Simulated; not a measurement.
# Timings for NO: PBE, HSE06 and more

The system is NO in a periodic box. A run at the HSE06-D3(BJ) level (2 atoms, 1×1×1 k mesh) took 4.1 s, on one NVIDIA H100 GPU and 2 threads of an AMD EPYC 7R13 (Zen 3). Every run below took under a minute.

Cell: 2 atoms, edges of 11.396, 11.896 and 12.396 Å, angles of 90°. Single points, computed with an electronic-structure code. Settings: a 1×1×1 k mesh; spin-polarised. Each run used one NVIDIA H100 GPU and 2 threads of an AMD EPYC 7R13 (Zen 3).

| Method | Basis | Gap (eV) | Largest force (eV/Å) | Net moment (μB) | Wall time | Notes |
| --- | --- | --- | --- | --- | --- | --- |
| PBE | PAW, 420 eV | 0.27 | 0.000 | 1.00 | 3.3 s | also forces |
| revPBE-D3(BJ) | PAW, 420 eV | 0.32 | 0.385 | 1.00 | 3.7 s | also forces |
| r²SCAN | PAW, 500 eV | 0.99 | 0.942 | 1.00 | 5.9 s | also forces |
| HSE06-D3(BJ) | PAW, 420 eV | – | – | 1.00 | 4.1 s |  |

No ratio to PBE is drawn for r²SCAN or HSE06-D3(BJ), since the runs differ in settings.

The starting cell is the same as above. Relaxations of the atoms, computed with an electronic-structure code. Settings: a 1×1×1 k mesh; spin-polarised. Hardware for each run: one NVIDIA H100 GPU and 2 threads of an AMD EPYC 7R13 (Zen 3).

| Method | Basis | Gap (eV) | Net moment (μB) | Wall time |
| --- | --- | --- | --- | --- |
| RPBE | PAW, 420 eV | 0.33 | 1.00 | 4.1 s |
| r²SCAN+rVV10 | PAW, 500 eV | 0.99 | 1.00 | 29 s |

No cost ratio is given, since the runs differ in settings.

Each time is the wall time of a single run on a shared host, where other jobs can slow it. Other jobs may have used the GPU too. The program was a development build of December 2026, and later builds may differ in speed. Gaps lie between the cell's highest filled and lowest empty level on the k mesh. The results hold for the settings shown, and need not be converged.
